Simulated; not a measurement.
# What PBE and PBE0 cost for Si3O3

Si3O3 has 6 atoms, and is taken here with a charge of −1 and with spin multiplicity 2. A run at the PBE0-D4/def2-TZVPD level (249 basis functions) needed 28 s, on 4 threads of an Arm Neoverse V1. Every run below took under a minute.

Neighbour distances: Si–O 1.69 Å. Single points, computed with an electronic-structure code. Settings: def2-TZVPD (249 functions); unrestricted; no search from other starts. Hardware for each run: 4 threads of an Arm Neoverse V1.
- PBE-D4 (started from an earlier run): 6.0 s; energy −1093.84750 hartree
- r²SCAN-D4 (started from an earlier run): 33 s; energy −1094.31728 hartree
- PBE0-D4: 28 s; energy −1093.90035 hartree

No ratio to PBE-D4 is drawn for r²SCAN-D4 or PBE0-D4, because of different settings or a start from an earlier run. The highest filled level lies above zero in at least one run, where the extra charge is then held only by the finite basis.

The PBE0-D4 run was launched with `dft run in.yaml --threads 4 --pin off --events-out ev --progress --plain --max-ram 4787MiB`.

Times are wall-clock times, each measured once on a shared host, where other jobs can slow it. The program was a development build of December 2026, and later builds may differ in speed. Results belong to these settings; their convergence is not shown here.
